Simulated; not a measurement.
The cost of calculations on Y31N32

The system is a supercell of composition Y31N32 with a charge of −3 per cell. A run at the HSE06 level (63 atoms, 1×1×1 shifted k mesh) finished in 15 s, on one NVIDIA GB200 GPU and 8 threads of an Arm Neoverse V2.

Cell: 63 atoms, edges of 9.713 Å, angles of 90°, 14.54 Å³ per atom. Single point with forces, populations and analysis of states, run with an electronic-structure code. Settings: plane waves to 420 eV with PAW; a 1×1×1 shifted k mesh; no spin polarisation; symmetry off. HSE06 took 15 s on one NVIDIA GB200 GPU and 8 threads of an Arm Neoverse V2. Result: gap 2.06 eV, largest force 0.123 eV/Å.

Starting cell: 63 atoms, edges of 9.713 Å, angles of 90°, 14.54 Å³ per atom. Its atoms' positions may differ from those above. Relaxation of the atoms, computed with an electronic-structure code. Further output: populations. Settings: plane waves to 420 eV with PAW; a 1×1×1 shifted k mesh; no spin polarisation; symmetry off. PBEsol took 4.2 s on one NVIDIA GB200 GPU and 8 threads of an Arm Neoverse V2. Result: gap 1.06 eV.

The HSE06 run was launched with:
    dft run in.yaml --threads 8 --pin off --max-ram 118750MiB --runs-dir r --events-out ev --progress --plain --backend cuda --devices 0, --max-vram 170GiB

Times are wall-clock times, each measured once on a shared host, where other jobs can slow it. Other jobs may have used the GPU too. The times of the program are those of a development build of December 2026. Gaps lie between the cell's highest filled and lowest empty level on the k mesh. Results belong to these settings; their convergence is not shown here.
